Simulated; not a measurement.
# C3H5FGe at 2 levels of theory: results, times and hardware

C3H5FGe has 10 atoms, and is taken here as neutral and with spin multiplicity 1. A run at the r²SCAN-D4/def2-SVP level (113 basis functions) needed 6.6 s, on 2 threads of an AMD EPYC (Zen 3). Every run below took under ten seconds.

Neighbour distances: Ge–F 1.82 Å, Ge–C 2.01 Å, C–C 1.49 to 1.51 Å, C–H 1.08 to 1.09 Å. Single points, run with an electronic-structure code. Hardware for each run: 2 threads of an AMD EPYC (Zen 3).

| Method | Basis | Energy (hartree) | Wall time | Notes |
| --- | --- | --- | --- | --- |
| r²SCAN-D4 | def2-SVP (113 functions) | −2293.61189 | 6.6 s | no search from other starts |
| HF | STO-3G (43 functions) | −2264.85412 | 1.4 s |  |

No cost ratio is given, since the runs differ in settings.

The r²SCAN-D4/def2-SVP run was launched with `dft run input.yaml --threads 2 --pin off --max-ram 4350MiB --events-out events.jsonl --progress --plain --runs-dir runs`.

Each time is the wall time of a single run on a host shared with other jobs, which makes it rough. The times of the program are those of a development build of December 2026. Unless noted, its times include a search for a lower state from other starts. The results hold for the settings shown, and need not be converged.
